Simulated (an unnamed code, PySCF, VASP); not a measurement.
# What PBE cost for CH5N

The system is CH5N in a periodic box.

Cell: 7 atoms, edges of 13.106, 13.606 and 14.106 Å, angles of 90°. Single points, run with the unnamed code. Settings: a 1×1×1 k mesh; no spin polarisation. Each one ran with one NVIDIA H100 GPU and 2 threads of an AMD EPYC 7R13 (Zen 3).

| Method | Basis | Gap (eV) | Largest force (eV/Å) | Wall time | Notes |
| --- | --- | --- | --- | --- | --- |
| PBE | PAW, 420 eV | 4.77 | 0.019 | 12 s | also forces |
| revPBE-D3(BJ) | PAW, 420 eV | 4.69 | 0.188 | 11 s | also forces |
| r²SCAN | PAW, 500 eV | 5.55 | 0.358 | 14 s | also forces |
| HSE06-D3(BJ) | PAW, 420 eV | 6.04 | – | 13 s |  |

No ratio to PBE is drawn for r²SCAN or HSE06-D3(BJ), since the runs differ in settings. From PBE to HSE06-D3(BJ) the gap goes from 4.77 to 6.04 eV.

Another structure of this composition: 7 atoms, edges of 12.000, 11.000 and 12.000 Å, angles of 90°. Single points, run with PySCF 2.14.0. Settings: Gaussian basis cc-pvdz (all-electron); a 1×1×1 k mesh; no spin polarisation; integrals read from an earlier run. Each one ran with 2 threads of an Intel Xeon at 2.7 GHz.

| Method | Gap (eV) | Correlation energy (eV/atom) | Notes |
| --- | --- | --- | --- |
| RPA@PBE | – | −2.105 | 2 frozen bands |
| G₀W₀@PBE0 | 13.02 | – | 2 frozen bands |

The 13.02 eV of G₀W₀@PBE0 is a quasiparticle gap; its starting point has 8.56 eV.

Cell: 7 atoms, edges of 13.106, 13.606 and 14.106 Å, angles of 90°. Single points with forces and stress, computed with VASP 6.6.1. Settings: a 1×1×1 k mesh; no spin polarisation.

| Method | Basis | Gap (eV) | Largest force (eV/Å) | Hardware | Notes |
| --- | --- | --- | --- | --- | --- |
| PBE | PAW (C, H, N), 520 eV | 4.76 | 0.067 | 1 MPI rank, Intel Xeon |  |
| r²SCAN | PAW (C, H, N), 580 eV | 5.55 | 0.279 | 1 MPI rank, Intel Xeon | also fields on a grid |
| HSE06-D3(BJ) | PAW (C, H, N), 520 eV | 6.03 | 0.443 | 1 MPI rank, AMD EPYC (Zen 5) |  |

From PBE to HSE06-D3(BJ) the gap goes from 4.76 to 6.03 eV.

The G₀W₀@PBE0 run was launched with `OMP_NUM_THREADS=2 python -u run.py > log`.

Times are wall-clock times, each measured once on a host shared with other jobs, which makes it rough. Other jobs may have used the GPU too. The unnamed code was a development build of December 2026, and later builds may differ in speed. Gaps lie between the cell's highest filled and lowest empty level on the k mesh. Results belong to these settings; their convergence is not shown here.
